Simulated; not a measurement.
# BSiH3Se at 6 levels of theory: results, times and hardware

BSiH3Se (SMILES [SiH2]=B[SeH]) has 6 atoms, and is taken here as neutral and with spin multiplicity 1. A run at the CCSD(T)/def2-TZVPP level (163 basis functions) finished in 36 s, on 2 threads of an Arm Neoverse V2. Every run below took under a minute.

Neighbour distances: B–Se 1.85 Å, B–Si 1.82 Å, Se–H 1.48 Å, Si–H 1.48 Å. Single points, run with an electronic-structure code. Settings: def2-TZVPP (163 functions). Each run used 2 threads of an Arm Neoverse V2.
- PBE-D4: 1.9 s; energy −2717.09586 hartree
- r²SCAN-D4: 3.8 s; energy −2717.58794 hartree
- B3LYP-D4: 2.8 s; energy −2717.71435 hartree
- PBE0-D4: 2.8 s; energy −2717.20184 hartree, HOMO–LUMO gap 3.60 eV
- ωB97M-V: 8.5 s; energy −2717.46330 hartree
- CCSD(T) (15 frozen orbitals): 36 s; energy −2715.69007 hartree, correlation energy −0.54558 hartree

On like hardware and at like settings, r²SCAN-D4 took about 2.0 times as long as PBE-D4, ωB97M-V about 4.4 times and CCSD(T) about 19 times.

The CCSD(T) run was launched with `dft run in.yaml --threads 2 --pin off --events-out ev --progress --plain --max-ram 4352MiB`.

Each time is the wall time of a single run on a host shared with other jobs, which makes it rough. The times of the program are those of a development build of December 2026. Unless noted, its times include a search for a lower state from other starts. The results hold for the settings shown, and need not be converged.
